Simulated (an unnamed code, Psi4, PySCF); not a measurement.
How long does CCSD(T) take for H2O3?

H2O3 (SMILES OOO) has 5 atoms, and is taken here as neutral and with spin multiplicity 1. A run at the CCSD(T)/def2-QZVPP level (231 basis functions) needed 1.9 s in the unnamed code, on one NVIDIA H100 GPU and 2 threads of an AMD EPYC 7R13 (Zen 3).

Neighbour distances: O–O 1.39 Å, O–H 0.97 Å. Single points, computed with the unnamed code.

Method      Basis                  Energy (hartree)  Correlation energy (hartree)  Wall time  Hardware                                                Notes
PBE-D3(BJ)  6-31G* (49 functions)  −226.45283        –                             1.1 s      1 thread, Intel Xeon at 2.5 GHz (Skylake/Cascade Lake)
SVWN5       6-31G* (49 functions)  −225.07310        –                             0.76 s     1 thread, Intel Xeon at 2.5 GHz (Skylake/Cascade Lake)
B97M-V      6-31G* (49 functions)  −226.60155        –                             4.8 s      1 thread, Intel Xeon at 2.5 GHz (Skylake/Cascade Lake)
r²SCAN      STO-3G (17 functions)  −223.51678        –                             3.3 s      1 thread, Intel Xeon Platinum 8259CL (Cascade Lake)
HF          6-31G* (49 functions)  −225.52501        –                             0.43 s     1 thread, Intel Xeon at 2.5 GHz (Skylake/Cascade Lake)
B3LYP-D4    6-31G* (49 functions)  −226.67188        –                             1.7 s      1 thread, Intel Xeon at 2.5 GHz (Skylake/Cascade Lake)
PBE0        6-31G* (49 functions)  −226.43491        –                             1.6 s      1 thread, Intel Xeon at 2.5 GHz (Skylake/Cascade Lake)
ωB97M-V     6-31G* (49 functions)  −226.60402        –                             4.2 s      1 thread, Intel Xeon at 2.5 GHz (Skylake/Cascade Lake)
B2PLYP      6-31G* (49 functions)  −226.46933        –                             2.2 s      1 thread, Intel Xeon at 2.5 GHz (Skylake/Cascade Lake)  3 frozen orbitals
MP2         6-31G* (49 functions)  −226.07294        −0.54793                      0.63 s     1 thread, Intel Xeon at 2.5 GHz (Skylake/Cascade Lake)  3 frozen orbitals
RPA@PBE     6-31G* (49 functions)  −226.30661        −0.81602                      1.8 s      1 thread, Intel Xeon at 2.5 GHz (Skylake/Cascade Lake)  3 frozen orbitals
CCSD(T)     6-31G* (49 functions)  −226.10340        −0.57840                      1.8 s      1 thread, Intel Xeon at 2.5 GHz (Skylake/Cascade Lake)  3 frozen orbitals
CCSDT       STO-3G (17 functions)  −222.72797        −0.15714                      0.97 s     1 thread, Intel Xeon Platinum 8259CL (Cascade Lake)     3 frozen orbitals
CCSDT(Q)    STO-3G (17 functions)  −222.72815        −0.15732                      0.61 s     1 thread, Intel Xeon Platinum 8259CL (Cascade Lake)     3 frozen orbitals
CCSDTQ      STO-3G (17 functions)  −222.72822        −0.15739                      19 s       1 thread, Intel Xeon Platinum 8259CL (Cascade Lake)     3 frozen orbitals
full CI     STO-3G (17 functions)  −222.72822        –                             6.9 s      1 thread, Intel Xeon Platinum 8259CL (Cascade Lake)     3 frozen orbitals

On like hardware and at like settings, ωB97M-V/6-31G* took about 4.0 times as long as PBE-D3(BJ)/6-31G*, B2PLYP/6-31G* about 2.0 times and RPA@PBE/6-31G* about 1.7 times. No ratio to PBE-D3(BJ)/6-31G* is drawn for some of the others, because of different hardware or settings, a very short run or possibly different loads on the hosts. MP2/6-31G* gives 95 % of the correlation energy of CCSD(T)/6-31G*.

The geometry is the same as above. Single points, run with PySCF 2.14.0.

Method    Basis                      Energy (hartree)  Correlation energy (hartree)  HOMO–LUMO gap (eV)  Dipole (D)  Hardware                   Notes
PBE       STO-6G (17 functions)      −225.50963        –                             5.91                2.68        1 thread, Arm Neoverse V1
r²SCAN    STO-6G (17 functions)      −225.67224        –                             6.75                2.76        1 thread, Arm Neoverse V1
B3LYP     STO-6G (17 functions)      −225.72894        –                             9.03                2.76        1 thread, Arm Neoverse V1
B2PLYP    STO-6G (17 functions)      −225.43902        –                             –                   –           1 thread, Arm Neoverse V1  3 frozen orbitals
MP2       STO-6G (17 functions)      −224.81848        −0.11590                      –                   –           1 thread, Arm Neoverse V1  3 frozen orbitals
CISD      STO-6G (17 functions)      −224.85095        −0.14837                      –                   –           1 thread, Arm Neoverse V1  3 frozen orbitals
G₀W₀@PBE  ANO-RCC-MB (17 functions)  –                 –                             15.72               –           1 thread, Arm Neoverse V2  sfX2C
CCSD(T)   STO-6G (17 functions)      −224.86148        −0.15890                      –                   –           1 thread, Arm Neoverse V1  3 frozen orbitals
CCSDT(Q)  STO-6G (17 functions)      −224.86225        −0.15967                      –                   –           1 thread, Arm Neoverse V1  3 frozen orbitals

The GW gap is that between quasiparticle levels. CCSDT(Q)/STO-6G lies 0.77 millihartree below CCSD(T)/STO-6G.

Another geometry was used too. Neighbour distances: O–O 1.40 Å, O–H 0.97 Å. Single points, computed with Psi4 1.11. Settings: cc-pVTZ (118 functions).

Method      Energy (hartree)  Correlation energy (hartree)  HOMO–LUMO gap (eV)  Dipole (D)  Hardware                                               Notes
BLYP        −226.76263        –                             5.60                3.05        1 thread, Intel Xeon Platinum 8488C (Sapphire Rapids)
r²SCAN      −226.67370        –                             6.42                3.14        1 thread, Intel Xeon Platinum 8488C (Sapphire Rapids)
HF          −225.63091        –                             16.87               3.41        1 thread, Intel Xeon Platinum 8488C (Sapphire Rapids)
ωB97M-V     −226.71261        –                             13.15               3.17        1 thread, Intel Xeon Platinum 8488C (Sapphire Rapids)
DSD-PBEP86  −226.45019        –                             –                   –           1 thread, Intel Xeon Platinum 8488C (Sapphire Rapids)  3 frozen orbitals; density fitting for correlation
MP2         −226.36397        −0.73306                      –                   –           1 thread, Intel Xeon Platinum 8488C (Sapphire Rapids)  3 frozen orbitals
MP3         −226.36457        −0.73366                      –                   –           1 thread, Intel Xeon Platinum 8488C (Sapphire Rapids)  3 frozen orbitals
CCSD(T)     −226.40134        −0.77043                      –                   –           1 thread, AMD EPYC 7R43 (Zen 3)                        3 frozen orbitals

MP2 gives 95 % of the correlation energy of CCSD(T).

Neighbour distances: O–O 1.40 Å, O–H 0.97 Å. Single points, run with the unnamed code.

Method               Basis                       Energy (hartree)  Correlation energy (hartree)  HOMO–LUMO gap (eV)  Dipole (D)  Wall time  Hardware                                            Notes
PBE-D4               def2-TZVPP (121 functions)  −226.58001        –                             5.62                0.99        0.70 s     2 threads, AMD EPYC 7R13 (Zen 3)                    also forces
FIC-NEVPT4(SD)(6,6)  6-31G (31 functions)        −225.83482        –                             –                   –           3.3 s      1 thread, Arm Neoverse N1                           frozen core; density fitting
CCSD(T)              def2-QZVPP (231 functions)  −226.48008        −0.82305                      –                   –           1.9 s      1 × NVIDIA H100 + 2 threads, AMD EPYC 7R13 (Zen 3)  3 frozen orbitals

No ratio to PBE-D4/def2-TZVPP is drawn for FIC-NEVPT4(SD)(6,6)/6-31G or CCSD(T)/def2-QZVPP, since the runs differ in hardware and settings.

The CCSD(T)/def2-QZVPP run was launched with:
    dft run in.yaml --threads 2 --pin off --events-out ev --progress --plain --max-ram 20480MiB --backend cuda --devices 0, --max-vram 18GiB

Times are wall-clock times, each measured once on a host shared with other jobs, which makes it rough. Other jobs may have used the GPU too. The unnamed code was a development build of December 2026, and later builds may differ in speed. Unless noted, its times include a search for a lower state from other starts. The results hold for the settings shown, and need not be converged.
